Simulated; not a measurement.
# What PBE and HSE06 cost for CdBi2Se3I2

The system is an interface cell of composition CdBi2Se3I2. A run at the HSE06 level (8 atoms, 6×6×1 k mesh) needed 5.0 min, on 2 threads of an Arm Neoverse V2.

Cell: 8 atoms, edges of 4.180, 4.180 and 28.680 Å, angles of 90°, 90° and 120°. Single points with fields on a grid, computed with an electronic-structure code. Settings: plane waves to 420 eV with PAW (an earlier set); no spin polarisation. Each run used 2 threads of an Arm Neoverse V2.

| Method | k mesh | Gap (eV) | Largest force (eV/Å) | Wall time | Notes |
| --- | --- | --- | --- | --- | --- |
| PBE | 12×12×1 | 0.79 | 0.119 | 45 s | also forces |
| HSE06 | 6×6×1 | 1.34 | – | 5.0 min |  |

No cost ratio is given, since the runs differ in settings.

The HSE06 run was launched with `dft run input.yaml --threads 2 --pin off --max-ram 5120MiB --backend cpu --events-out ev --progress --plain --runs-dir out`.

Each time is the wall time of a single run on a host shared with other jobs, which makes it rough. The program was a development build of December 2026, and later builds may differ in speed. Gaps lie between the cell's highest filled and lowest empty level on the k mesh. Results belong to these settings; their convergence is not shown here.
